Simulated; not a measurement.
The cost of calculations on Sn2H

Sn2H has 3 atoms, and is taken here with a charge of −1 and with spin multiplicity 3, which need not be its ground state. A run at the PBE0-D4/def2-TZVPD level (121 basis functions) finished in 11 s, on 4 threads of an Arm Neoverse V1. Every run below took under a minute.

Neighbour distances: Sn–Sn 2.74 Å, Sn–H 1.97 Å. Single points, computed with an electronic-structure code. Settings: def2-TZVPD (121 functions); unrestricted; no search from other starts; core potential. Hardware for each run: 4 threads of an Arm Neoverse V1.

Method     Energy (hartree)  Wall time  Notes
PBE-D4     −429.21867        4.0 s      started from an earlier run
r²SCAN-D4  −429.38177        8.5 s      started from an earlier run
PBE0-D4    −429.23373        11 s

No ratio to PBE-D4 is drawn for r²SCAN-D4 or PBE0-D4, because of different settings or a start from an earlier run. The highest filled level lies above zero in at least one run, where the extra charge is then held only by the finite basis.

The PBE0-D4 run was launched with:
    dft run in.yaml --threads 4 --pin off --events-out ev --progress --plain --max-ram 3916MiB

Each time is the wall time of a single run on a shared host, where other jobs can slow it. The program was a development build of December 2026, and later builds may differ in speed. Results belong to these settings; their convergence is not shown here.
